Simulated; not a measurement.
# Timings for C4H10N2O: r²SCAN, CCSD(T) and more

C4H10N2O (SMILES NC1(N)CCCO1) has 17 atoms, and is taken here as neutral and with spin multiplicity 1. A run at the CCSD(T)/def2-SVP level (148 basis functions) finished in 77 s, on 2 threads of an Arm Neoverse V2. Every run below took under five minutes.

Neighbour distances include: C–O 1.43 Å, C–N 1.44 to 1.46 Å, C–C 1.53 to 1.54 Å, N–H 1.02 Å. Single points, computed with an electronic-structure code. Hardware for each run: 2 threads of an Arm Neoverse V2.

| Method | Basis | Energy (hartree) | Correlation energy (hartree) | HOMO–LUMO gap (eV) | Dipole (D) | Wall time | Notes |
| --- | --- | --- | --- | --- | --- | --- | --- |
| PBE0 | def2-SVPD (223 functions) | −342.56082 | – | 7.71 | 0.52 | 12 s | also forces |
| MP2 | def2-TZVPP (357 functions) | −342.52818 | −1.34123 | – | – | 19 s | 7 frozen orbitals |
| CCSD(T) | def2-SVP (148 functions) | −341.97708 | −1.17984 | – | – | 77 s | 7 frozen orbitals |

No ratio to PBE0/def2-SVPD is drawn for MP2/def2-TZVPP or CCSD(T)/def2-SVP, since the runs differ in settings.

Another geometry was used too. Neighbour distances include: C–O 1.42 Å, C–N 1.44 to 1.45 Å, C–C 1.52 to 1.54 Å, N–H 1.01 Å. Single point, computed with an electronic-structure code. Settings: def2-SVP (148 functions); no search from other starts. r²SCAN-D4 took 4.2 s on 2 threads of an Arm Neoverse V2. Result: energy −342.72304 hartree, HOMO–LUMO gap 6.90 eV.

The CCSD(T)/def2-SVP run was launched with `dft run input.yaml --threads 2 --pin off --max-ram 5220MiB --events-out events.jsonl --progress --plain --runs-dir runs`.

Each time is the wall time of a single run on a host shared with other jobs, which makes it rough. The program was a development build of December 2026, and later builds may differ in speed. Unless noted, its times include a search for a lower state from other starts. The results hold for the settings shown, and need not be converged.
